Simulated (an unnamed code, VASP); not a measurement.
# How long does r²SCAN take for InSbH6?

The system is a crystal of composition InSbH6. A relaxation of cell and atoms at the r²SCAN+rVV10 level (8 atoms, 6×4×4 k mesh) finished in 3.0 min in the unnamed code, on 4 threads of an Intel Xeon 6975P-C (Granite Rapids).

Starting cell: 8 atoms, space group Amm2, edges of 3.725, 6.819 and 6.819 Å, angles of 70.9°, 90° and 90°, 20.46 Å³ per atom. Relaxation of cell and atoms, computed with the unnamed code. Further output: fields on a grid. Settings: plane waves to 500 eV with PAW; a 6×4×4 k mesh; no spin polarisation. r²SCAN+rVV10 took 3.0 min on 4 threads of an Intel Xeon 6975P-C (Granite Rapids). Result: relaxed volume 16.46 Å³/atom, gap 1.06 eV.

The cell is the same as at the start above. Single point with forces, stress and fields on a grid, computed with VASP 6.6.1. Settings: plane waves to 500 eV with PAW (H, In_d, Sb_d_GW); a 6×4×4 k mesh; no spin polarisation; PBEsol. Result: gap 1.20 eV, pressure −0.1 GPa, largest force 0.021 eV/Å.

The r²SCAN+rVV10 run was launched with `dft run input.yaml --threads 4 --pin off --max-ram 4608MiB --backend cpu --events-out ev --progress --plain --runs-dir out`.

Times are wall-clock times, each measured once on a shared host, where other jobs can slow it. The unnamed code was a development build of December 2026, and later builds may differ in speed. Gaps are read on the k mesh, which can miss the band edges. The results hold for the settings shown, and need not be converged.
